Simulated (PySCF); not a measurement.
# What M06-L and B3LYP cost for PrN2H4

PrN2H4 has 7 atoms, and is taken here with a charge of +2 and with spin multiplicity 1. A run at the B3LYP level (78 basis functions) took 3.0 s in PySCF, on 2 threads of an Arm Neoverse V2, building on an earlier run. Every run below took under ten seconds.

Neighbour distances: Pr–N 2.03 Å, Pr–H 2.75 to 2.80 Å, N–H 1.04 Å. Single points with forces, computed with PySCF 2.14.0. Settings: Pr lcecp-2-SVP with ECP47, N def2-SVP, H def2-SVP (78 functions); density fitting; one f electron in the core, outside the multiplicity; started from an earlier run. Each one ran with 2 threads of an Arm Neoverse V2.
- M06-L: 4.4 s; energy −150.46038 hartree, HOMO–LUMO gap 4.05 eV
- B3LYP: 3.0 s; energy −150.47710 hartree, HOMO–LUMO gap 5.12 eV

No ratio is drawn from the two times, because of a start from an earlier run.

The B3LYP run was launched with `OMP_NUM_THREADS=2 python run.py`.

Each time is the wall time of a single run on a host shared with other jobs, which makes it rough. The results hold for the settings shown, and need not be converged.
